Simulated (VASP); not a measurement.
# What PBEsol and HSE06 cost for Mo15S33

The system is a slab of composition Mo15S33. A run at the HSE06 level (48 atoms, 1×1×1 k mesh) needed 28 min in VASP, on one NVIDIA H100 GPU and 4 MPI ranks on an AMD EPYC 7R13 (Zen 3).

Cell: 48 atoms, edges of 12.562, 12.562 and 18.000 Å, angles of 90°, 90° and 120°. Single points with forces and stress, run with VASP 6.6.1. Settings: plane waves to 400 eV with PAW (Mo_sv, S); a 1×1×1 k mesh; no spin polarisation.
- PBEsol: 26 min with 1 MPI rank on an Intel Xeon Platinum 8259CL (Cascade Lake); gap 0.70 eV, largest force 0.030 eV/Å
- HSE06 (PRECFOCK = Fast): 28 min on one NVIDIA H100 GPU and 4 MPI ranks on an AMD EPYC 7R13 (Zen 3); gap 1.08 eV, largest force 0.296 eV/Å

No cost ratio is given, since the runs differ in hardware and settings. The gap is 0.38 eV wider with HSE06 than with PBEsol. The time of HSE06 includes a first step with PBE, which took 4.1 min. A busy host probably lengthened the run of HSE06.

Each step of the HSE06 run was launched with `mpirun -np 4 vasp_gam > vasp.out`.

Times are wall-clock times, each measured once on a host shared with other jobs, which makes it rough. Other jobs may have used the GPU too. Gaps lie between the cell's highest filled and lowest empty level on the k mesh. The results hold for the settings shown, and need not be converged.
